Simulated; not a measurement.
# How long does r²SCAN take for CH2FLiOTe?

CH2FLiOTe has 7 atoms, and is taken here as neutral and with spin multiplicity 1. A run at the r²SCAN-D4/def2-SVP level (87 basis functions) needed 5.7 s, on 1 thread of an Intel Xeon at 2.5 GHz (Skylake/Cascade Lake). Every run below took under ten seconds.

Neighbour distances include: Te–O 2.04 Å, Li–Te 2.70 Å, C–O 1.26 Å, Li–F 1.54 Å. Single points, run with an electronic-structure code. Each one ran with 1 thread of an Intel Xeon at 2.5 GHz (Skylake/Cascade Lake).
- r²SCAN-D4 (def2-SVP, 87 functions; no search from other starts; core potential): 5.7 s; energy −489.72853 hartree
- HF (STO-3G, 49 functions): 3.6 s; energy −6764.88383 hartree

No ratio is drawn from the two times, since the runs differ in settings.

The r²SCAN-D4/def2-SVP run was launched with `dft run input.yaml --threads 1 --pin off --max-ram 2610MiB --events-out events.jsonl --progress --plain --runs-dir runs`.

Each time is the wall time of a single run on a host shared with other jobs, which makes it rough. The times of the program are those of a development build of December 2026. Unless noted, its times include a search for a lower state from other starts. Results belong to these settings; their convergence is not shown here.
